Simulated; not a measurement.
# The cost of calculations on C3H5B

C3H5B has 9 atoms, and is taken here as neutral and with spin multiplicity 3, which need not be its ground state. A run at the RPA@PBE/def2-mTZVPP level (101 basis functions) needed 7.5 s, on 2 threads of an Arm Neoverse V1. Every run below took under a minute.

Neighbour distances: C–C 1.36 to 1.50 Å, B–C 1.50 to 1.82 Å, C–H 1.08 to 1.09 Å, B–H 1.19 Å. Single points, computed with an electronic-structure code. Settings: unrestricted. Each one ran with 2 threads of an Arm Neoverse V1.

| Method | Basis | Energy (hartree) | Correlation energy (hartree) | Dipole (D) | Wall time | Notes |
| --- | --- | --- | --- | --- | --- | --- |
| B97 | aug-cc-pVDZ (137 functions) | −141.91302 | – | 0.53 | 14 s | also forces |
| RPA@PBE | def2-mTZVPP (101 functions) | −141.80398 | −0.80879 | – | 7.5 s | 4 frozen orbitals |

No cost ratio is given, since the runs differ in settings.

The RPA@PBE/def2-mTZVPP run was launched with `dft run in.yaml --threads 2 --pin off --events-out ev --progress --plain --max-ram 4352MiB`.

Times are wall-clock times, each measured once on a host shared with other jobs, which makes it rough. The times of the program are those of a development build of December 2026. Unless noted, its times include a search for a lower state from other starts. Results belong to these settings; their convergence is not shown here.
